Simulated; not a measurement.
Timings for GeSiH5Br: HF and r²SCAN

GeSiH5Br has 8 atoms, and is taken here as neutral and with spin multiplicity 1. A run at the r²SCAN-D4/def2-SVP level (107 basis functions) finished in 0.95 s, on 2 threads of an Intel Xeon Platinum 8488C (Sapphire Rapids). Every run below took under ten seconds.

Neighbour distances: Ge–Br 2.37 Å, Ge–Si 2.47 Å, Si–H 1.47 Å. No bond of normal length joins GeSiH3Br, H and H, which come within 0.80 Å. Single points, computed with an electronic-structure code. Hardware for each run: 2 threads of an Intel Xeon Platinum 8488C (Sapphire Rapids).

Method     Basis                     Energy (hartree)  Wall time  Notes
r²SCAN-D4  def2-SVP (107 functions)  −4942.93067       0.95 s     no search from other starts
HF         STO-3G (50 functions)     −4884.88712       0.22 s

No cost ratio is given, since the runs differ in settings.

The r²SCAN-D4/def2-SVP run was launched with:
    dft run input.yaml --threads 2 --pin off --max-ram 4350MiB --events-out events.jsonl --progress --plain --runs-dir runs

Times are wall-clock times, each measured once on a host shared with other jobs, which makes it rough. The times of the program are those of a development build of December 2026. Unless noted, its times include a search for a lower state from other starts. The results hold for the settings shown, and need not be converged.
